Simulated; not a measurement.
C5H9FO: results and run times by method

C5H9FO (SMILES CC=C(F)CCO) has 16 atoms, and is taken here as neutral and with spin multiplicity 1. A run at the r²SCAN-D4/def2-SVP level (143 basis functions) took 1.8 s, on 4 threads of an Arm Neoverse V1. Every run below took under ten seconds.

Neighbour distances include: C–F 1.36 Å, C–O 1.40 Å, C–C 1.32 to 1.54 Å, O–H 0.96 Å. Single points, run with an electronic-structure code. Each run used 4 threads of an Arm Neoverse V1.

Method     Basis                     Energy (hartree)  Wall time  Notes
r²SCAN-D4  def2-SVP (143 functions)  −370.50698        1.8 s      no search from other starts
HF         STO-3G (44 functions)     −364.10814        0.18 s

No ratio is drawn from the two times, since the runs differ in settings.

The r²SCAN-D4/def2-SVP run was launched with:
    dft run input.yaml --threads 4 --pin off --max-ram 7830MiB --events-out events.jsonl --progress --plain --runs-dir runs

Times are wall-clock times, each measured once on a host shared with other jobs, which makes it rough. The program was a development build of December 2026, and later builds may differ in speed. Unless noted, its times include a search for a lower state from other starts. The results hold for the settings shown, and need not be converged.
